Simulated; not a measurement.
C3H13NOSi: results and run times by method

C3H13NOSi has 19 atoms, and is taken here as neutral and with spin multiplicity 1. A run at the CCSD(T)/def2-TZVPP level took 12 s, on one NVIDIA H100 GPU and 2 threads of an AMD EPYC 7R13 (Zen 3). Every run below took under a minute.

Neighbour distances include: Si–O 2.06 Å, Si–N 1.90 Å, C–O 1.39 Å, C–N 1.45 Å. The geometry comes from a search for a transition state. Single points, computed with an electronic-structure code. Settings: def2-TZVPP. Each one ran with one NVIDIA H100 GPU and 2 threads of an AMD EPYC 7R13 (Zen 3).

Method     Energy (hartree)  Dipole (D)  Wall time  Notes
PBE-D4     −541.21916        2.74        4.2 s      also forces
r²SCAN-D4  −541.51072        2.79        4.7 s      also forces
B3LYP-D4   −541.73777        2.76        4.7 s      also forces
PBE0-D4    −541.27168        2.77        4.9 s      also forces
ωB97M-V    −541.52468        2.78        5.0 s      also forces
B2PLYP     −541.34184        –           5.9 s
MP2        −540.62300        –           4.0 s
CCSD(T)    −540.73291        –           12 s

No ratio to PBE-D4 is drawn for the higher levels, because of different settings or a GPU on a shared host.

Times are wall-clock times, each measured once on a shared host, where other jobs can slow it. Other jobs may have used the GPU too. The program was a development build of December 2026, and later builds may differ in speed. Unless noted, its times include a search for a lower state from other starts. Results belong to these settings; their convergence is not shown here.
